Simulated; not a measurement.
# C2H3BrFI at 8 levels of theory: results, times and hardware

C2H3BrFI has 8 atoms, and is taken here with a charge of +1 and with spin multiplicity 2. A run at the CCSD(T)/def2-TZVPP level (233 basis functions) took 14 s, on one NVIDIA H100 GPU and 2 threads of an AMD EPYC 7R13 (Zen 3). Every run below took under five minutes.

Neighbour distances include: C–I 2.13 Å, C–Br 1.93 Å, C–F 1.37 Å, C–C 1.51 Å. Single points, run with an electronic-structure code. Settings: unrestricted; core potential.

| Method | Basis | Energy (hartree) | Correlation energy (hartree) | Wall time | Hardware | Notes |
| --- | --- | --- | --- | --- | --- | --- |
| PBE-D4 | def2-TZVPP (233 functions) | −3048.85555 | – | 28 s | 2 threads, AMD EPYC 7R13 (Zen 3) |  |
| r²SCAN-D4 | def2-TZVPP (233 functions) | −3049.45154 | – | 51 s | 2 threads, AMD EPYC 7R13 (Zen 3) |  |
| B3LYP-D4 | def2-TZVPP (233 functions) | −3049.57015 | – | 47 s | 2 threads, AMD EPYC 7R13 (Zen 3) |  |
| PBE0-D4 | def2-TZVPP (233 functions) | −3048.96673 | – | 41 s | 2 threads, AMD EPYC 7R13 (Zen 3) |  |
| ωB97M-V | def2-TZVPP (233 functions) | −3049.20821 | – | 96 s | 2 threads, AMD EPYC 7R13 (Zen 3) |  |
| B2PLYP | def2-TZVPP (233 functions) | −3048.75655 | – | 55 s | 2 threads, AMD EPYC 7R13 (Zen 3) | 16 frozen orbitals |
| MP2 | def2-QZVPP (432 functions) | −3047.64427 | −1.85999 | 13 s | 1 × NVIDIA H100 + 2 threads, AMD EPYC 7R13 (Zen 3) | 16 frozen orbitals |
| CCSD(T) | def2-TZVPP (233 functions) | −3047.09260 | −1.36724 | 14 s | 1 × NVIDIA H100 + 2 threads, AMD EPYC 7R13 (Zen 3) | 16 frozen orbitals |

No ratio to PBE-D4/def2-TZVPP is drawn for the higher levels, because of different hardware or settings or searches for a lower state.

The CCSD(T)/def2-TZVPP run was launched with `dft run in.yaml --threads 2 --pin off --events-out ev --progress --plain --max-ram 20480MiB --backend cuda --devices 0, --max-vram 18GiB`.

Each time is the wall time of a single run on a host shared with other jobs, which makes it rough. Other jobs may have used the GPU too. The program was a development build of December 2026, and later builds may differ in speed. Unless noted, its times include a search for a lower state from other starts. The results hold for the settings shown, and need not be converged.
